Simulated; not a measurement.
# C4H4BCl: results and run times by method

C4H4BCl (SMILES ClC1=CBC=C1) has 10 atoms, and is taken here as neutral and with spin multiplicity 1. A run at the CCSD(T)/def2-SVP level (108 basis functions) finished in 12 s, on 2 threads of an AMD EPYC 7R43 (Zen 3). Every run below took under a minute.

Neighbour distances include: C–Cl 1.73 Å, C–C 1.35 to 1.52 Å, B–C 1.57 to 1.60 Å, C–H 1.10 Å. Single points, run with an electronic-structure code. Each run used 2 threads of an AMD EPYC 7R43 (Zen 3).
- MP2 (def2-TZVPP, 253 functions; 10 frozen orbitals): 12 s; energy −638.90510 hartree, correlation energy −0.90369 hartree
- CCSD(T) (def2-SVP, 108 functions; 10 frozen orbitals): 12 s; energy −638.45387 hartree, correlation energy −0.80657 hartree

No cost ratio is given, since the runs differ in settings.

Another geometry was used too. Neighbour distances include: C–Cl 1.71 Å, C–C 1.33 to 1.49 Å, B–C 1.56 to 1.58 Å, C–H 1.08 Å. Single point, computed with an electronic-structure code. Settings: def2-SVP (108 functions); no search from other starts. r²SCAN-D4 took 2.1 s on 2 threads of an AMD EPYC 7R43 (Zen 3). Result: energy −639.40041 hartree, HOMO–LUMO gap 1.98 eV.

The CCSD(T)/def2-SVP run was launched with `dft run input.yaml --threads 2 --pin off --max-ram 5220MiB --events-out events.jsonl --progress --plain --runs-dir runs`.

Each time is the wall time of a single run on a shared host, where other jobs can slow it. The times of the program are those of a development build of December 2026. Unless noted, its times include a search for a lower state from other starts. Results belong to these settings; their convergence is not shown here.
